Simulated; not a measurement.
How long does CCSD(T) take for NaAlBH3?

NaAlBH3 has 6 atoms, and is taken here as neutral and with spin multiplicity 1. A run at the CCSD(T)/def2-TZVPP level (147 basis functions) took 14 s, on 2 threads of an Arm Neoverse V2.

Neighbour distances include: Na–Al 3.12 Å, Al–B 1.97 Å, Na–B 2.55 Å, Al–H 1.59 Å. Single points, run with an electronic-structure code. Settings: def2-TZVPP (147 functions). Hardware for each run: 2 threads of an Arm Neoverse V2.

Method     Energy (hartree)  Correlation energy (hartree)  HOMO–LUMO gap (eV)  Wall time  Notes
PBE-D4     −431.03576        –                             –                   1.4 s
r²SCAN-D4  −431.25157        –                             –                   2.7 s
B3LYP-D4   −431.38189        –                             –                   2.1 s
PBE0-D4    −431.07691        –                             3.06                1.7 s
ωB97M-V    −431.26954        –                             –                   7.0 s
CCSD(T)    −430.56585        −0.42482                      –                   14 s       7 frozen orbitals

With matching settings and hardware, r²SCAN-D4 took about 2.0 times as long as PBE-D4, ωB97M-V about 5.2 times and CCSD(T) about 10 times.

The CCSD(T) run was launched with:
    dft run in.yaml --threads 2 --pin off --events-out ev --progress --plain --max-ram 4352MiB

Each time is the wall time of a single run on a shared host, where other jobs can slow it. The times of the program are those of a development build of December 2026. Unless noted, its times include a search for a lower state from other starts. The results hold for the settings shown, and need not be converged.
